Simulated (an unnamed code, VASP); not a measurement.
# What HSE06 cost for Hg10Se10

The system is a slab of composition Hg10Se10. A run at the HSE06 level (20 atoms, 4×3×1 k mesh) finished in 52 s in the unnamed code, on one NVIDIA GB300 GPU and 8 threads of an Arm Neoverse V2.

Cell: 20 atoms, edges of 4.338, 6.134 and 32.519 Å, angles of 90°. Single point with forces, populations and analysis of states, computed with the unnamed code. Settings: plane waves to 420 eV with PAW; a 4×3×1 k mesh; no spin polarisation. HSE06 took 52 s on one NVIDIA GB300 GPU and 8 threads of an Arm Neoverse V2. Result: gap 0.48 eV, largest force 0.082 eV/Å.

The cell is the same as above. Single point with forces, stress and fields on a grid, run with VASP 6.6.1. Settings: plane waves to 520 eV with PAW (Hg, Se); a 6×4×1 k mesh; no spin polarisation. PBEsol result: gap 0.01 eV, largest force 0.046 eV/Å.

The HSE06 run was launched with `dft run in.yaml --threads 8 --pin off --max-ram 118750MiB --runs-dir r --events-out ev --progress --plain --backend cuda --devices 0,`.

Times are wall-clock times, each measured once on a shared host, where other jobs can slow it. Other jobs may have used the GPU too. The times of the unnamed code are those of a development build of December 2026. Gaps lie between the cell's highest filled and lowest empty level on the k mesh. The results hold for the settings shown, and need not be converged.
